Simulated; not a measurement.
# How long does B3LYP5 take for SbO?

SbO has 2 atoms, and is taken here with a charge of +1 and with spin multiplicity 1. A run at the B3LYP5/ANO-RCC-VTZP level (98 basis functions) finished in 10 s, on 2 threads of an AMD EPYC 7R13 (Zen 3). Every run below took under a minute.

Neighbour distances: Sb–O 1.81 Å. Single points, computed with an electronic-structure code. Each run used 2 threads of an AMD EPYC 7R13 (Zen 3).
- B3LYP5 (ANO-RCC-VTZP, 98 functions; unrestricted): 10 s; energy −6555.56748 hartree
- revPBE0-D3(BJ) (STO-3G, 32 functions): 0.30 s; energy −6327.24170 hartree

No ratio is drawn from the two times, since the runs differ in settings.

The B3LYP5/ANO-RCC-VTZP run was launched with `dft run in.yaml --threads 2 --pin off --events-out ev --progress --plain --max-ram 32768MiB --backend cpu`.

Each time is the wall time of a single run on a host shared with other jobs, which makes it rough. The program was a development build of December 2026, and later builds may differ in speed. Unless noted, its times include a search for a lower state from other starts. Results belong to these settings; their convergence is not shown here.
